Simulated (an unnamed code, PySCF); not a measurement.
C3H9ClOSi2 at 3 levels of theory: results, times and hardware

C3H9ClOSi2 (SMILES ClCC1C[SiH2]O[SiH2]1) has 16 atoms, and is taken here as neutral and with spin multiplicity 1.

Neighbour distances include: C–Cl 1.78 Å, Si–O 1.64 Å, Si–C 1.91 to 1.92 Å, C–C 1.52 to 1.54 Å. Single points, run with the unnamed code. Hardware for each run: 4 threads of an Arm Neoverse N1.

Method     Basis                     Energy (hartree)  Wall time  Notes
r²SCAN-D4  def2-SVP (155 functions)  −1233.55975       4.5 s      no search from other starts
HF         STO-3G (56 functions)     −1217.17693       0.40 s

No ratio is drawn from the two times, since the runs differ in settings.

Another geometry was used too. Neighbour distances include: C–Cl 1.78 Å, Si–O 1.63 to 1.65 Å, Si–C 1.91 to 1.93 Å, C–C 1.52 to 1.54 Å. TDDFT calculation with polarisability, computed with PySCF 2.14.0 (with in-house routines). Settings: def2-SVPD (230 functions); density fitting; PBE0 (6 singlets and 2 triplets). Result: lowest singlet excitation 7.02 eV, HOMO–LUMO gap 8.32 eV.

The r²SCAN-D4/def2-SVP run was launched with:
    dft run input.yaml --threads 4 --pin off --max-ram 7830MiB --events-out events.jsonl --progress --plain --runs-dir runs

Each time is the wall time of a single run on a host shared with other jobs, which makes it rough. The unnamed code was a development build of December 2026, and later builds may differ in speed. Unless noted, its times include a search for a lower state from other starts. The results hold for the settings shown, and need not be converged.
